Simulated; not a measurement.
# CHBIn: results and run times by method

CHBIn (SMILES B#[C][InH]) has 4 atoms, and is taken here as neutral and with spin multiplicity 2. A run at the r²SCAN-D4/def2-SVP level (59 basis functions) took 7.8 s, on 1 thread of an AMD EPYC (Zen 3).

Neighbour distances: In–C 2.27 Å, B–C 1.32 Å, In–H 2.10 Å. Single points, computed with an electronic-structure code. Settings: unrestricted. Each one ran with 1 thread of an AMD EPYC (Zen 3).

| Method | Basis | Energy (hartree) | Wall time | Notes |
| --- | --- | --- | --- | --- |
| r²SCAN-D4 | def2-SVP (59 functions) | −253.40190 | 7.8 s | no search from other starts; core potential |
| HF | STO-3G (38 functions) | −5744.92000 | 25 s |  |

No ratio is drawn from the two times, since the runs differ in settings. ⟨S²⟩ of the unrestricted determinant reaches 2.06, against 0.75 for a pure spin state.

The r²SCAN-D4/def2-SVP run was launched with `dft run input.yaml --threads 1 --pin off --max-ram 2610MiB --events-out events.jsonl --progress --plain --runs-dir runs`.

Times are wall-clock times, each measured once on a shared host, where other jobs can slow it. The program was a development build of December 2026, and later builds may differ in speed. Unless noted, its times include a search for a lower state from other starts. The results hold for the settings shown, and need not be converged.
